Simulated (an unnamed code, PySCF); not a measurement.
# C5H11N at 4 levels of theory: results, times and hardware

C5H11N (SMILES CC=NC(C)C) has 17 atoms, and is taken here as neutral and with spin multiplicity 1. A run at the CCSD(T)/def2-SVP level (139 basis functions) needed 21 s in the unnamed code, on 4 threads of an Arm Neoverse V2.

Neighbour distances: C–N 1.28 to 1.46 Å, C–C 1.50 to 1.53 Å, C–H 1.11 to 1.12 Å. Single points, run with the unnamed code. Each one ran with 4 threads of an Arm Neoverse V2.

| Method | Basis | Energy (hartree) | Correlation energy (hartree) | Wall time | Notes |
| --- | --- | --- | --- | --- | --- |
| MP2 | def2-TZVPP (340 functions) | −251.34079 | −1.06946 | 6.9 s | 6 frozen orbitals |
| CCSD(T) | def2-SVP (139 functions) | −250.97700 | −0.98084 | 21 s | 6 frozen orbitals |

No cost ratio is given, since the runs differ in settings.

Another geometry was used too. Neighbour distances: C–N 1.25 to 1.44 Å, C–C 1.49 to 1.53 Å, C–H 1.09 to 1.11 Å. NMR calculation with field gradients and fields on a grid, run with PySCF 2.14.0 (with in-house routines). Settings: pcSseg-1 (157 functions); density fitting; PBE0. Result: mean C shielding 125.7 ppm, mean H shielding 29.51 ppm, HOMO–LUMO gap 7.33 eV.

Another geometry was used too. Neighbour distances: C–N 1.25 to 1.45 Å, C–C 1.49 to 1.53 Å, C–H 1.09 to 1.10 Å. Single point, computed with the unnamed code. Settings: def2-SVP (139 functions); no search from other starts. r²SCAN-D4 took 1.4 s on 4 threads of an Arm Neoverse V2. Result: energy −251.54285 hartree.

The CCSD(T)/def2-SVP run was launched with `dft run input.yaml --threads 4 --pin off --max-ram 8700MiB --events-out events.jsonl --progress --plain --runs-dir runs`.

Times are wall-clock times, each measured once on a shared host, where other jobs can slow it. The unnamed code was a development build of December 2026, and later builds may differ in speed. Unless noted, its times include a search for a lower state from other starts. The results hold for the settings shown, and need not be converged.
